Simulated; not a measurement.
Timings for BSiNH6F2: HF and PBE0

BSiNH6F2 has 11 atoms, and is taken here as neutral and with spin multiplicity 1. A geometry optimisation at the PBE0-D4/def2-SVP level (104 basis functions) finished in 37 s, on 2 threads of an Arm Neoverse V2. Every run below took under a minute.

Neighbour distances at the start include: Si–N 1.74 Å, B–F 1.31 to 1.32 Å, Si–H 1.49 to 1.50 Å, N–H 1.01 to 1.03 Å. No bond of normal length joins BHF2 and SiNH5, which come within 1.87 Å. Geometry optimisation, run with an electronic-structure code. Settings: def2-SVP (104 functions). PBE0-D4 took 37 s on 2 threads of an Arm Neoverse V2. Result: energy −571.81788 hartree, dipole 5.28 D.

Neighbour distances at the start include: Si–N 1.74 Å, B–F 1.30 to 1.31 Å, Si–H 1.48 to 1.49 Å, N–H 1.00 to 1.03 Å. No bond of normal length joins BHF2 and SiNH5, which come within 1.88 Å. Geometry optimisation, computed with an electronic-structure code. Settings: def2-SVP (104 functions). HF took 24 s on 2 threads of an Arm Neoverse V1. Result: energy −570.27590 hartree, dipole 5.60 D.

The PBE0-D4 run was launched with:
    dft run input.yaml --threads 2 --pin off --max-ram 3072MiB --backend cpu --events-out ev --progress --plain --runs-dir out

Each time is the wall time of a single run on a shared host, where other jobs can slow it. The times of the program are those of a development build of December 2026. Unless noted, its times include a search for a lower state from other starts. Results belong to these settings; their convergence is not shown here.
